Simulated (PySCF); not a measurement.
# C4H12Tl at 2 levels of theory: results, times and hardware

C4H12Tl has 17 atoms, and is taken here with a charge of −1 and with spin multiplicity 1. A run at the r²SCAN level (142 basis functions) took 12 s in PySCF, on 4 threads of an Arm Neoverse V1, building on an earlier run.

Neighbour distances: Tl–C 2.30 Å, C–H 1.10 Å. Single points with forces, computed with PySCF 2.14.0. Settings: Tl def2-SVP with ECP60, C def2-SVP, H def2-SVP (142 functions); density fitting; started from an earlier run. Each one ran with 4 threads of an Arm Neoverse V1.

| Method | Energy (hartree) | HOMO–LUMO gap (eV) | Wall time |
| --- | --- | --- | --- |
| PBE | −331.77603 | 4.79 | 7.6 s |
| r²SCAN | −331.95790 | 5.45 | 12 s |

No ratio is drawn from the two times, because of a start from an earlier run.

The r²SCAN run was launched with `OMP_NUM_THREADS=4 python run.py`.

Each time is the wall time of a single run on a shared host, where other jobs can slow it. The results hold for the settings shown, and need not be converged.
